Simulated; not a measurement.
# How long does CCSD(T) take for C2H6F3GaTe?

C2H6F3GaTe has 13 atoms, and is taken here as neutral and with spin multiplicity 1. A run at the CCSD(T)/def2-SVP level (158 basis functions) finished in 95 s, on 4 threads of an Arm Neoverse V1, building on an earlier run. Every run below took under five minutes.

Neighbour distances: Ga–Te 2.72 Å, C–Te 2.17 Å, Ga–F 1.77 to 1.80 Å, C–H 1.10 to 1.11 Å. Single points, run with an electronic-structure code. Settings: no search from other starts. Each run used 4 threads of an Arm Neoverse V1.

| Method | Basis | Energy (hartree) | Correlation energy (hartree) | HOMO–LUMO gap (eV) | Wall time | Notes |
| --- | --- | --- | --- | --- | --- | --- |
| PBE-D4 | def2-TZVP (289 functions) | −2571.87215 | – | 4.41 | 4.0 s | core potential; started from an earlier run |
| r²SCAN-D4 | def2-TZVP (289 functions) | −2572.48470 | – | 4.88 | 9.0 s | core potential; started from an earlier run |
| HF | STO-3G (76 functions) | −8820.44231 | – | 11.91 | 0.75 s |  |
| HSE06-D4 | def2-TZVP (289 functions) | −2571.91586 | – | 5.65 | 8.5 s | core potential; started from an earlier run |
| PBE0-D4 | def2-TZVP (289 functions) | −2571.93551 | – | 6.42 | 8.5 s | core potential; started from an earlier run |
| ωB97X-V | def2-TZVP (289 functions) | −2572.23844 | – | 10.60 | 18 s | core potential; started from an earlier run |
| MP2 | def2-TZVP (289 functions) | −2569.90787 | −1.79968 | – | 9.5 s | 18 frozen orbitals; core potential; started from an earlier run |
| RPA@PBE | def2-TZVP (289 functions) | −2570.63179 | −2.63709 | – | 14 s | 18 frozen orbitals; core potential; started from an earlier run |
| CCSD(T) | def2-SVP (158 functions) | −2568.63430 | −1.25712 | – | 95 s | 18 frozen orbitals; core potential; started from an earlier run |

No ratio to PBE-D4/def2-TZVP is drawn for the higher levels, because of different settings or a start from an earlier run.

The CCSD(T)/def2-SVP run was launched with `dft run in.yaml --threads 4 --pin off --events-out ev --progress --plain --max-ram 4787MiB`.

Times are wall-clock times, each measured once on a host shared with other jobs, which makes it rough. The program was a development build of December 2026, and later builds may differ in speed. The results hold for the settings shown, and need not be converged.
